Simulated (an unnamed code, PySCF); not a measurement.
What PBE and CCSD(T) cost for SiHF3

SiHF3 has 5 atoms, and is taken here as neutral and with spin multiplicity 1. A run at the CCSD(T)/def2-TZVPP level (149 basis functions) finished in 25 s in the unnamed code, on 2 threads of an Arm Neoverse V2.

Neighbour distances: Si–F 1.60 to 1.88 Å. No bond of normal length joins SiF3 and H, which come within 1.16 Å. The geometry comes from a search for a transition state. Single points, computed with the unnamed code. Each one ran with 2 threads of an Arm Neoverse V2.

Method     Basis                       Energy (hartree)  Correlation energy (hartree)  HOMO–LUMO gap (eV)  Wall time  Notes
BLYP-D4    def2-TZVPP (149 functions)  −589.84531        –                             –                   1.1 s
PBE-D4     def2-TZVPP (149 functions)  −589.42899        –                             –                   1.1 s
B97M-V     def2-TZVPP (149 functions)  −589.66203        –                             –                   4.7 s
r²SCAN-D4  def2-TZVPP (149 functions)  −589.70234        –                             –                   2.6 s
HF         STO-3G (25 functions)       −580.27749        –                             –                   0.10 s
B3LYP-D4   def2-TZVPP (149 functions)  −589.87820        –                             –                   1.7 s
PBE0-D4    def2-TZVPP (149 functions)  −589.44478        –                             7.09                1.6 s
ωB97M-V    def2-TZVPP (149 functions)  −589.76872        –                             –                   4.9 s
PBE-QIDH   def2-TZVPP (149 functions)  −589.32172        –                             –                   2.9 s      8 frozen orbitals
MP2        def2-QZVPP (271 functions)  −589.03523        −0.97139                      –                   7.5 s      8 frozen orbitals
RPA@PBE    def2-TZVPP (149 functions)  −589.32114        −1.33954                      –                   2.6 s      8 frozen orbitals
CCSD(T)    def2-TZVPP (149 functions)  −588.96229        −0.92221                      –                   25 s       8 frozen orbitals

At the same numerical settings on the same kind of machine, PBE-QIDH/def2-TZVPP took about 2.5 times as long as PBE-D4/def2-TZVPP, RPA@PBE/def2-TZVPP about 2.3 times and CCSD(T)/def2-TZVPP about 22 times. No ratio to PBE-D4/def2-TZVPP is drawn for MP2/def2-QZVPP, since the runs differ in settings.

Another geometry was used too. Neighbour distances: Si–F 1.60 Å, F–H 0.92 Å. No bond of normal length joins SiF2 and HF, which come within 2.60 Å. The geometry comes from a search for a transition state. Single points, computed with PySCF 2.14.0. Settings: density fitting.

Method     Basis                       Energy (hartree)  Correlation energy (hartree)  HOMO–LUMO gap (eV)  Dipole (D)  Notes
PBE-D4     def2-TZVPP (149 functions)  −589.44086        –                             4.26                3.01
r²SCAN-D4  def2-TZVPP (149 functions)  −589.71681        –                             4.66                3.03
ωB97M-V    def2-TZVPP (149 functions)  −589.78591        –                             10.50               3.19
PBE-QIDH   def2-TZVPP (149 functions)  −589.34037        –                             –                   –           8 frozen orbitals
MP2        def2-TZVPP (149 functions)  −588.94727        −0.86986                      –                   –           8 frozen orbitals
CCSD(T)    def2-TZVP (136 functions)   −588.97676        −0.90154                      –                   –           8 frozen orbitals

No ratio to PBE-D4/def2-TZVPP is drawn for the higher levels, because of different hardware or settings or possibly different loads on the hosts. A busy host probably lengthened the runs of PBE-D4/def2-TZVPP, r²SCAN-D4/def2-TZVPP and ωB97M-V/def2-TZVPP.

The CCSD(T)/def2-TZVPP run was launched with:
    dft run in.yaml --threads 2 --pin off --events-out ev --progress --plain --max-ram 4352MiB

Times are wall-clock times, each measured once on a host shared with other jobs, which makes it rough. The times of the unnamed code are those of a development build of December 2026. Unless noted, its times include a search for a lower state from other starts. The results hold for the settings shown, and need not be converged.
